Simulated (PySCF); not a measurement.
# Timings for C18H17OPS: KT3 and PBE0

C18H17OPS (SMILES O=P(CCc1cccs1)(c1ccccc1)c1ccccc1) has 38 atoms, and is taken here as neutral and with spin multiplicity 1. An NMR calculation at the PBE0/pcSseg-2 level (1008 basis functions) finished in 2.3 min in PySCF, on 4 threads of an Arm Neoverse V1. Every run below took under five minutes.

Neighbour distances include: P–O 1.50 Å, C–S 1.72 to 1.73 Å, C–P 1.82 Å, C–C 1.37 to 1.53 Å. NMR calculations, computed with PySCF 2.14.0 (with in-house routines). Settings: pcSseg-2 (1008 functions); density fitting. Hardware for each run: 4 threads of an Arm Neoverse V1.

| Method | Mean C shielding (ppm) | Mean H shielding (ppm) | HOMO–LUMO gap (eV) | Wall time |
| --- | --- | --- | --- | --- |
| KT3 | 63.1 | 24.98 | 3.59 | 66 s |
| PBE0 | 55.2 | 24.67 | 5.39 | 2.3 min |

No ratio is drawn from the two times, since the runs differ in settings.

Times are wall-clock times, each measured once on a shared host, where other jobs can slow it. Results belong to these settings; their convergence is not shown here.
